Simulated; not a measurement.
# The cost of calculations on C3H6Mg

C3H6Mg (SMILES C=[C](C)[MgH]) has 10 atoms, and is taken here as neutral and with spin multiplicity 1. A run at the r²SCAN-D4/def2-SVP level (90 basis functions) finished in 1.6 s, on 2 threads of an Intel Xeon Platinum 8259CL (Cascade Lake). Every run below took under ten seconds.

Neighbour distances: Mg–C 2.08 Å, C–C 1.33 to 1.51 Å, Mg–H 1.66 Å, C–H 1.09 to 1.10 Å. Single points, run with an electronic-structure code. Each one ran with 2 threads of an Intel Xeon Platinum 8259CL (Cascade Lake).

| Method | Basis | Energy (hartree) | Wall time | Notes |
| --- | --- | --- | --- | --- |
| r²SCAN-D4 | def2-SVP (90 functions) | −317.68199 | 1.6 s | no search from other starts |
| HF | STO-3G (30 functions) | −312.74700 | 0.16 s |  |

No ratio is drawn from the two times, since the runs differ in settings.

The r²SCAN-D4/def2-SVP run was launched with `dft run input.yaml --threads 2 --pin off --max-ram 4350MiB --events-out events.jsonl --progress --plain --runs-dir runs`.

Times are wall-clock times, each measured once on a shared host, where other jobs can slow it. The times of the program are those of a development build of December 2026. Unless noted, its times include a search for a lower state from other starts. Results belong to these settings; their convergence is not shown here.
